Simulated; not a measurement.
# What PBE and RPA@PBE cost for C4H14Cl4N2V

C4H14Cl4N2V has 25 atoms, and is taken here as neutral and with spin multiplicity 2. A run at the RPA@PBE/def2-TZVP level (463 basis functions) finished in 7.0 s, on one NVIDIA H100 GPU and 2 threads of an AMD EPYC 7R13 (Zen 3), building on an earlier run. Every run below took under ten seconds.

Neighbour distances include: V–Cl 2.21 to 2.29 Å, V–N 2.32 Å, C–N 1.47 to 1.48 Å, N–H 1.02 Å. Single points, computed with an electronic-structure code. Settings: unrestricted; no search from other starts. Each run used one NVIDIA H100 GPU and 2 threads of an AMD EPYC 7R13 (Zen 3).

| Method | Basis | Energy (hartree) | Correlation energy (hartree) | Dipole (D) | Wall time | Notes |
| --- | --- | --- | --- | --- | --- | --- |
| PBE-D4 | def2-TZVP (463 functions) | −3054.24962 | – | 7.39 | 8.0 s | density fitting; started from an earlier run; also forces |
| r²SCAN-D4 | def2-TZVP (463 functions) | −3055.25877 | – | – | 8.0 s | density fitting; started from an earlier run |
| HF | STO-3G (98 functions) | −3017.08632 | – | – | 1.8 s |  |
| B3LYP-D4 | def2-TZVP (463 functions) | −3055.66925 | – | – | 6.0 s | density fitting; started from an earlier run |
| PBE0-D4 | def2-TZVP (463 functions) | −3054.41445 | – | – | 8.5 s | density fitting; started from an earlier run |
| MP2 | def2-TZVP (463 functions) | −3052.03169 | −2.35104 | – | 5.5 s | 31 frozen orbitals; started from an earlier run |
| RPA@PBE | def2-TZVP (463 functions) | −3053.29375 | −3.82429 | – | 7.0 s | 31 frozen orbitals; started from an earlier run |

No ratio to PBE-D4/def2-TZVP is drawn for the higher levels, since the runs differ in settings.

The RPA@PBE/def2-TZVP run was launched with `dft run in.yaml --threads 2 --pin off --events-out ev --progress --plain --max-ram 22528MiB --backend cuda --devices 0, --max-vram 18GiB`.

Times are wall-clock times, each measured once on a host shared with other jobs, which makes it rough. Other jobs may have used the GPU too. The times of the program are those of a development build of December 2026. Results belong to these settings; their convergence is not shown here.
